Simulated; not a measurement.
How long does PBE0 take for BN2H6Cl?

BN2H6Cl has 10 atoms, and is taken here as neutral and with spin multiplicity 1. A geometry optimisation at the PBE0-D4/6-31G* level (76 basis functions) finished in 45 s, on 1 thread of an Arm Neoverse V1. Every run below took under a minute.

Neighbour distances at the start: B–Cl 1.78 Å, B–N 1.39 Å, N–H 1.01 to 1.03 Å, B–H 1.19 Å. No bond of normal length joins BNH3Cl and NH3, which come within 1.87 Å. Geometry optimisation, computed with an electronic-structure code. Settings: 6-31G* (76 functions). PBE0-D4 took 45 s on 1 thread of an Arm Neoverse V1. Result: energy −597.90391 hartree, dipole 3.28 D.

Neighbour distances at the start: B–Cl 1.79 Å, B–N 1.40 Å, N–H 1.02 to 1.04 Å, B–H 1.20 Å. No bond of normal length joins BNH3Cl and NH3, which come within 1.87 Å. Geometry optimisation, computed with an electronic-structure code. Settings: def2-SVP (90 functions). PBE-D4 took 14 s on 2 threads of an Arm Neoverse V1. Result: energy −597.63126 hartree, dipole 3.17 D.

The PBE0-D4/6-31G* run was launched with:
    dft run input.yaml --threads 1 --pin off --max-ram 2048MiB --backend cpu --events-out ev --progress --plain --runs-dir out

Times are wall-clock times, each measured once on a host shared with other jobs, which makes it rough. The program was a development build of December 2026, and later builds may differ in speed. Unless noted, its times include a search for a lower state from other starts. The results hold for the settings shown, and need not be converged.
